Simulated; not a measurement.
# C6H12O: results and run times by method

C6H12O (SMILES COC1(C)CCC1) has 19 atoms, and is taken here as neutral and with spin multiplicity 1. A run at the CCSD(T)/def2-SVP level (158 basis functions) needed 2.9 min, on 2 threads of an Arm Neoverse N1.

Neighbour distances: C–O 1.40 to 1.41 Å, C–C 1.53 to 1.56 Å, C–H 1.10 to 1.11 Å. Single points, run with an electronic-structure code. Each run used 2 threads of an Arm Neoverse N1.

| Method | Basis | Energy (hartree) | Correlation energy (hartree) | Wall time | Notes |
| --- | --- | --- | --- | --- | --- |
| MP2 | def2-TZVPP (385 functions) | −310.40411 | −1.27286 | 42 s | 7 frozen orbitals |
| CCSD(T) | def2-SVP (158 functions) | −309.93490 | −1.14722 | 2.9 min | 7 frozen orbitals |

No cost ratio is given, since the runs differ in settings.

Another geometry was used too. Neighbour distances: C–O 1.41 Å, C–C 1.53 to 1.55 Å, C–H 1.09 to 1.10 Å. Single point, run with an electronic-structure code. Settings: def2-SVP (158 functions); no search from other starts. r²SCAN-D4 took 7.8 s on 2 threads of an Arm Neoverse N1. Result: energy −310.63184 hartree, HOMO–LUMO gap 7.26 eV.

The CCSD(T)/def2-SVP run was launched with `dft run input.yaml --threads 2 --pin off --max-ram 5220MiB --events-out events.jsonl --progress --plain --runs-dir runs`.

Times are wall-clock times, each measured once on a shared host, where other jobs can slow it. The times of the program are those of a development build of December 2026. Unless noted, its times include a search for a lower state from other starts. The results hold for the settings shown, and need not be converged.
